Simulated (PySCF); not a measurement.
The cost of calculations on C9H15NS

C9H15NS (SMILES CCC1CCCC(C#N)CS1) has 26 atoms, and is taken here as neutral and with spin multiplicity 1. An NMR calculation at the PBE0/pcSseg-1 level (269 basis functions) needed 61 s in PySCF, on 2 threads of an AMD EPYC 7B13 (Zen 3).

Neighbour distances: C–S 1.81 to 1.84 Å, C–N 1.16 Å, C–C 1.46 to 1.54 Å, C–H 1.10 to 1.11 Å. NMR calculations, computed with PySCF 2.14.0 (with in-house routines). Settings: pcSseg-1 (269 functions); density fitting. Hardware for each run: 2 threads of an AMD EPYC 7B13 (Zen 3).

Method  Mean C shielding (ppm)  Mean H shielding (ppm)  HOMO–LUMO gap (eV)  Wall time  Notes
B97-2   138.7                   29.63                   6.81                38 s
PBE0    139.1                   29.53                   7.10                61 s       also field gradients and fields on a grid

No cost ratio is given, since the runs differ in settings.

Times are wall-clock times, each measured once on a shared host, where other jobs can slow it. Results belong to these settings; their convergence is not shown here.
